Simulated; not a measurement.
# The cost of calculations on ScHf31O63

The system is a supercell of composition ScHf31O63 with a charge of −1 per cell. A run at the HSE06 level (95 atoms, 1×1×1 shifted k mesh) finished in 1.7 min, on one NVIDIA H100 GPU and 4 threads of an AMD EPYC 7R13 (Zen 3). Every run below took under five minutes.

Cell: 95 atoms, edges of 10.192, 10.353 and 10.541 Å, angles of 90°, 99.6° and 90°, 11.54 Å³ per atom. Single point with forces, populations and analysis of states, run with an electronic-structure code. Settings: plane waves to 420 eV with PAW; a 1×1×1 shifted k mesh; no spin polarisation; symmetry off. HSE06 took 1.7 min on one NVIDIA H100 GPU and 4 threads of an AMD EPYC 7R13 (Zen 3). Result: gap 2.15 eV, largest force 0.313 eV/Å.

Starting cell: 95 atoms, edges of 10.192, 10.353 and 10.541 Å, angles of 90°, 99.6° and 90°, 11.54 Å³ per atom. Its atoms' positions may differ from those above. Relaxation of the atoms, computed with an electronic-structure code. Further output: populations. Settings: plane waves to 420 eV with PAW; a 1×1×1 shifted k mesh; no spin polarisation; symmetry off. PBEsol took 27 s on one NVIDIA H100 GPU and 4 threads of an AMD EPYC 7R13 (Zen 3). Result: gap 1.16 eV.

The HSE06 run was launched with `dft run in.yaml --threads 4 --pin off --max-ram 61750MiB --runs-dir r --events-out ev --progress --plain --backend cuda --devices 0, --max-vram 37GiB`.

Times are wall-clock times, each measured once on a host shared with other jobs, which makes it rough. Other jobs may have used the GPU too. The times of the program are those of a development build of December 2026. Gaps lie between the cell's highest filled and lowest empty level on the k mesh. The results hold for the settings shown, and need not be converged.
